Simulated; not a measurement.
# How long does r²SCAN take for GdCd3?

The system is a crystal of composition GdCd3. A run at the r²SCAN level (8 atoms, 8×8×4 k mesh) needed 61 s, on 2 threads of an Arm Neoverse V2. Every run below took under five minutes.

Cell: 8 atoms, space group Pm-3m, edges of 6.559, 6.559 and 9.275 Å, angles of 45°, 45° and 60°, 24.94 Å³ per atom. Single points with forces, stress and populations, computed with an electronic-structure code. Settings: an 8×8×4 k mesh; spin-polarised. Each one ran with 2 threads of an Arm Neoverse V2.

| Method | Basis | Gap (eV) | Pressure (GPa) | Wall time | Notes |
| --- | --- | --- | --- | --- | --- |
| PBE | PAW, 420 eV | none | 0.0 | 22 s |  |
| r²SCAN | PAW, 500 eV | none | −1.7 | 61 s | also fields on a grid |

No ratio is drawn from the two times, since the runs differ in settings.

The r²SCAN run was launched with `dft run input.yaml --threads 2 --pin off --max-ram 2662MiB --backend cpu --events-out ev --progress --plain --runs-dir out`.

Each time is the wall time of a single run on a host shared with other jobs, which makes it rough. The program was a development build of December 2026, and later builds may differ in speed. With spin, its times can include a search for a lower state. The results hold for the settings shown, and need not be converged.
